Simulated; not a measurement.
# CHO2S at 10 levels of theory: results, times and hardware

CHO2S (SMILES O=C=S.[OH-]) has 5 atoms, and is taken here with a charge of −1 and with spin multiplicity 1. A run at the CCSD(T)/def2-TZVPPD level (185 basis functions) took 31 s, on 2 threads of an Intel Xeon Platinum 8375C (Ice Lake).

Neighbour distances: C–S 1.59 Å, C–O 1.18 Å, O–H 0.96 Å. No bond of normal length joins HO and COS, which come within 2.27 Å. Single points, computed with an electronic-structure code. Each one ran with 2 threads of an Intel Xeon Platinum 8375C (Ice Lake).

| Method | Basis | Energy (hartree) | Correlation energy (hartree) | Wall time | Notes |
| --- | --- | --- | --- | --- | --- |
| PBE-D4 | def2-TZVPPD (185 functions) | −587.11541 | – | 1.7 s |  |
| revPBE-D4 | def2-TZVPPD (185 functions) | −587.36446 | – | 1.6 s |  |
| B97M-V | def2-TZVPPD (185 functions) | −587.31779 | – | 4.6 s |  |
| r²SCAN-D4 | def2-TZVPPD (185 functions) | −587.34981 | – | 2.3 s |  |
| B3LYP-D4 | def2-TZVPPD (185 functions) | −587.49335 | – | 2.3 s |  |
| HSE06-D4 | def2-TZVPPD (185 functions) | −587.10453 | – | 2.2 s |  |
| ωB97M-V | def2-TZVPPD (185 functions) | −587.38763 | – | 5.5 s |  |
| B2PLYP | def2-TZVPPD (185 functions) | −587.22000 | – | 3.7 s | 8 frozen orbitals |
| MP2 | def2-QZVPPD (307 functions) | −586.69136 | −0.90466 | 9.0 s | 8 frozen orbitals |
| CCSD(T) | def2-TZVPPD (185 functions) | −586.65373 | −0.88509 | 31 s | 8 frozen orbitals |

On like hardware and at like settings, ωB97M-V/def2-TZVPPD took about 3.2 times as long as PBE-D4/def2-TZVPPD, B2PLYP/def2-TZVPPD about 2.2 times and CCSD(T)/def2-TZVPPD about 18 times. No ratio to PBE-D4/def2-TZVPPD is drawn for MP2/def2-QZVPPD, since the runs differ in settings.

The CCSD(T)/def2-TZVPPD run was launched with `dft run in.yaml --threads 2 --pin off --events-out ev --progress --plain --max-ram 5222MiB`.

Times are wall-clock times, each measured once on a host shared with other jobs, which makes it rough. The times of the program are those of a development build of December 2026. Unless noted, its times include a search for a lower state from other starts. The results hold for the settings shown, and need not be converged.
